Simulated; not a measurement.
# Sr31MoO32 at 2 levels of theory: results, times and hardware

The system is a supercell of composition Sr31MoO32 with a charge of +1 per cell. A run at the HSE06 level (64 atoms, 1×1×1 shifted k mesh) took 27 s, on one NVIDIA GB200 GPU and 8 threads of an Arm Neoverse V2. Every run below took under a minute.

Cell: 64 atoms, edges of 10.245 Å, angles of 90°, 16.80 Å³ per atom. Single points with forces, populations and analysis of states, run with an electronic-structure code. Settings: a 1×1×1 shifted k mesh; spin-polarised; symmetry off. Hardware for each run: one NVIDIA GB200 GPU and 8 threads of an Arm Neoverse V2.
- r²SCAN (plane waves to 500 eV with PAW): 8.7 s; gap 2.12 eV, largest force 0.196 eV/Å, net moment 3.00 μB
- HSE06 (plane waves to 420 eV with PAW): 27 s; gap 3.19 eV, largest force 0.129 eV/Å, net moment 3.00 μB

No ratio is drawn from the two times, since the runs differ in settings.

The HSE06 run was launched with `dft run in.yaml --threads 8 --pin off --max-ram 118750MiB --runs-dir r --events-out ev --progress --plain --backend cuda --devices 0, --max-vram 170GiB`.

Each time is the wall time of a single run on a shared host, where other jobs can slow it. Other jobs may have used the GPU too. The times of the program are those of a development build of December 2026. With spin, its times can include a search for a lower state. Gaps lie between the cell's highest filled and lowest empty level on the k mesh. The results hold for the settings shown, and need not be converged.
